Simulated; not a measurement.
# The cost of calculations on CBGe

CBGe has 3 atoms, and is taken here as neutral and with spin multiplicity 4, which need not be its ground state. A run at the CCSDT(Q)/cc-pVTZ level (103 basis functions) took 60 s, on one NVIDIA H100 GPU and 2 threads of an AMD EPYC 7R13 (Zen 3). Every run below took under five minutes.

Neighbour distances: Ge–C 1.83 Å, B–Ge 1.89 Å. Single points, computed with an electronic-structure code. Settings: cc-pVTZ (103 functions).

| Method | Energy (hartree) | Correlation energy (hartree) | Wall time | Hardware | Notes |
| --- | --- | --- | --- | --- | --- |
| PBE | −2139.25672 | – | 9.0 s | 1 × NVIDIA H100 + 2 threads, AMD EPYC 7R13 (Zen 3) | unrestricted |
| revPBE | −2139.49187 | – | 9.5 s | 1 × NVIDIA H100 + 2 threads, AMD EPYC 7R13 (Zen 3) | unrestricted |
| r²SCAN | −2139.61305 | – | 11 s | 1 × NVIDIA H100 + 2 threads, AMD EPYC 7R13 (Zen 3) | unrestricted |
| HF | −2137.65654 | – | 37 s | 1 thread, AMD EPYC 7R13 (Zen 3) | unrestricted |
| B3LYP | −2139.69726 | – | 9.5 s | 1 × NVIDIA H100 + 2 threads, AMD EPYC 7R13 (Zen 3) | unrestricted |
| PBE0 | −2139.30169 | – | 10 s | 1 × NVIDIA H100 + 2 threads, AMD EPYC 7R13 (Zen 3) | unrestricted |
| ωB97M-V | −2139.49460 | – | 12 s | 1 × NVIDIA H100 + 2 threads, AMD EPYC 7R13 (Zen 3) | unrestricted |
| B2PLYP | −2139.17135 | – | 13 s | 1 × NVIDIA H100 + 2 threads, AMD EPYC 7R13 (Zen 3) | 16 frozen orbitals; unrestricted |
| RPA@PBE | −2138.11743 | −0.54073 | 18 s | 1 × NVIDIA H100 + 2 threads, AMD EPYC 7R13 (Zen 3) | 16 frozen orbitals; unrestricted |
| CCSD(T) | −2137.96209 | −0.30834 | 45 s | 1 × NVIDIA H100 + 2 threads, AMD EPYC 7R13 (Zen 3) | 16 frozen orbitals; unrestricted |
| CCSDT(Q) | −2137.97700 | −0.34287 | 60 s | 1 × NVIDIA H100 + 2 threads, AMD EPYC 7R13 (Zen 3) | 16 frozen orbitals; restricted open-shell |

No ratio to PBE is drawn for the higher levels, because of different settings or searches for a lower state. Some correlated runs don't start from the lowest Hartree–Fock determinant. ⟨S²⟩ of the unrestricted determinant reaches 4.50, against 3.75 for a pure spin state. The T1 diagnostic reaches 0.086, so coupled cluster is less dependable here than usual.

The CCSDT(Q) run was launched with `dft run in.yaml --threads 2 --pin off --events-out ev --progress --plain --max-ram 24576MiB --backend cuda --devices 0, --max-vram 18GiB`.

Times are wall-clock times, each measured once on a shared host, where other jobs can slow it. Other jobs may have used the GPU too. The times of the program are those of a development build of December 2026. Unless noted, its times include a search for a lower state from other starts. Results belong to these settings; their convergence is not shown here.
